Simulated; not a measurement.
What BLYP and CCSD(T) cost for C3H7AlSn

C3H7AlSn (SMILES C#[C][SnH2][AlH][CH3]) has 12 atoms, and is taken here as neutral and with spin multiplicity 1. A run at the CCSD(T)/def2-TZVPP level (283 basis functions) took 3.9 min, on 4 threads of an Intel Xeon Platinum 8259CL (Cascade Lake). Every run below took under five minutes.

Neighbour distances include: Al–Sn 2.67 Å, Sn–C 2.10 Å, Al–C 1.95 Å, C–C 1.21 Å. Single points, run with an electronic-structure code. Settings: core potential. Each run used 4 threads of an Intel Xeon Platinum 8259CL (Cascade Lake).

Method     Basis                       Energy (hartree)  Correlation energy (hartree)  HOMO–LUMO gap (eV)  Dipole (D)  Wall time  Notes
BLYP-D4    def2-TZVPP (283 functions)  −575.13920        –                             3.35                –           2.7 s
revPBE-D4  def2-TZVPP (283 functions)  −575.21214        –                             3.43                –           2.8 s
B97M-V     def2-TZVPP (283 functions)  −575.18280        –                             3.72                –           10 s
r²SCAN-D4  def2-TZVPP (283 functions)  −575.20929        –                             3.84                1.88        6.0 s      also forces
BHLYP-D4   def2-TZVPP (283 functions)  −575.09925        –                             6.83                –           5.5 s
HSE06-D4   def2-TZVPP (283 functions)  −574.96107        –                             4.40                –           4.8 s
PBE0-D4    def2-TZVPP (283 functions)  −574.97683        –                             5.15                –           4.2 s
B2PLYP     def2-TZVPP (283 functions)  −574.79542        –                             –                   –           9.5 s      12 frozen orbitals
MP2        def2-QZVPP (533 functions)  −574.07934        −1.13656                      –                   –           32 s       12 frozen orbitals
RPA@PBE    def2-TZVPP (283 functions)  −574.30391        −1.43593                      –                   –           11 s       12 frozen orbitals
CCSD(T)    def2-TZVPP (283 functions)  −573.89291        −0.96367                      –                   –           3.9 min    12 frozen orbitals

At the same numerical settings on the same kind of machine, B2PLYP/def2-TZVPP took about 3.5 times as long as BLYP-D4/def2-TZVPP, RPA@PBE/def2-TZVPP about 3.9 times and CCSD(T)/def2-TZVPP about 86 times. No ratio to BLYP-D4/def2-TZVPP is drawn for r²SCAN-D4/def2-TZVPP or MP2/def2-QZVPP, since the runs differ in settings.

The CCSD(T)/def2-TZVPP run was launched with:
    dft run in.yaml --threads 4 --pin off --events-out ev --progress --plain --max-ram 10444MiB

Times are wall-clock times, each measured once on a shared host, where other jobs can slow it. The times of the program are those of a development build of December 2026. Unless noted, its times include a search for a lower state from other starts. Results belong to these settings; their convergence is not shown here.
